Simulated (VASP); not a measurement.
# How long does PBE0 take for Ba3OBr?

The system is a crystal of composition Ba3OBr. A run at the PBE0 level (5 atoms, 2×2×2 k mesh) finished in 4.6 min in VASP, with 1 MPI rank on an Intel Xeon Platinum 8488C (Sapphire Rapids). Every run below took under five minutes.

Cell: 5 atoms, space group Pm-3m, edges of 5.243 Å, angles of 90°, 28.83 Å³ per atom. Single points, computed with VASP 6.6.1. Settings: plane waves to 520 eV with PAW (Ba_sv, Br, O); no spin polarisation.

| Method | k mesh | Gap (eV) | Pressure (GPa) | Wall time | Hardware | Notes |
| --- | --- | --- | --- | --- | --- | --- |
| PBE | 4×4×4 | none | 6.2 | 63 s | 1 MPI rank, AMD EPYC 7R43 (Zen 3) | also fields on a grid |
| PBE0 | 2×2×2 | none | 3.1 | 4.6 min | 1 MPI rank, Intel Xeon Platinum 8488C (Sapphire Rapids) |  |

No cost ratio is given, since the runs differ in hardware and settings. The time of PBE0 includes a first step with PBE, which took 13 s.

Each step of the PBE0 run was launched with `mpirun -np 1 vasp_std > vasp.out`.

Times are wall-clock times, each measured once on a shared host, where other jobs can slow it. The 2×2×2 mesh is coarse, and a denser one would cost more. The results hold for the settings shown, and need not be converged.
